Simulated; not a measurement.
# C2H4FSi: results and run times by method

C2H4FSi has 8 atoms, and is taken here with a charge of −1 and with spin multiplicity 1. A run at the r²SCAN-D4/def2-SVPD level (119 basis functions) took 6.0 s, on 2 threads of an AMD EPYC (Zen 3).

Neighbour distances include: Si–F 1.66 Å, Si–C 1.96 Å, C–C 1.20 Å, Si–H 1.50 to 1.59 Å. Single points, computed with an electronic-structure code. Each run used 2 threads of an AMD EPYC (Zen 3).
- r²SCAN-D4 (def2-SVPD, 119 functions; no search from other starts): 6.0 s; energy −467.59834 hartree
- HF (STO-3G, 28 functions): 0.83 s; energy −460.49413 hartree

No cost ratio is given, since the runs differ in settings.

The r²SCAN-D4/def2-SVPD run was launched with `dft run input.yaml --threads 2 --pin off --max-ram 4350MiB --events-out events.jsonl --progress --plain --runs-dir runs`.

Times are wall-clock times, each measured once on a shared host, where other jobs can slow it. The times of the program are those of a development build of December 2026. Unless noted, its times include a search for a lower state from other starts. The results hold for the settings shown, and need not be converged.
